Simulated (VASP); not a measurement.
# Zn8Ga15AlO32 at 2 levels of theory: results, times and hardware

The system is a periodic cell of composition Zn8Ga15AlO32. A run at the HSE06 level (56 atoms, 1×1×1 k mesh) took 17 min in VASP, with 4 MPI ranks on an Intel Xeon Platinum 8259CL (Cascade Lake).

Cell: 56 atoms, space group R-3m, edges of 8.324 Å, angles of 90°, 10.30 Å³ per atom. Single points with forces and stress, computed with VASP 6.6.1. Settings: plane waves to 520 eV with PAW (Al, Ga_d, O, Zn); no spin polarisation.

| Method | k mesh | Gap (eV) | Pressure (GPa) | Largest force (eV/Å) | Wall time | Hardware | Notes |
| --- | --- | --- | --- | --- | --- | --- | --- |
| PBEsol | 1×1×1 shifted | 3.78 | 0.8 | 0.056 | 20 min | 1 MPI rank, Intel Xeon 6975P-C (Granite Rapids) | symmetry off |
| HSE06 | 1×1×1 | 4.66 | 0.0 | 0.308 | 17 min | 4 MPI ranks, Intel Xeon Platinum 8259CL (Cascade Lake) | PRECFOCK = Fast |

No cost ratio is given, since the runs differ in hardware and settings. The time of HSE06 includes a first step with PBE, which took 2.3 min.

Each step of the HSE06 run was launched with `mpirun -np 4 vasp_gam > vasp.out`.

Times are wall-clock times, each measured once on a host shared with other jobs, which makes it rough. Gaps are read on the k mesh, which can miss the band edges. The 1×1×1 mesh is coarse, and a denser one would cost more. Results belong to these settings; their convergence is not shown here.
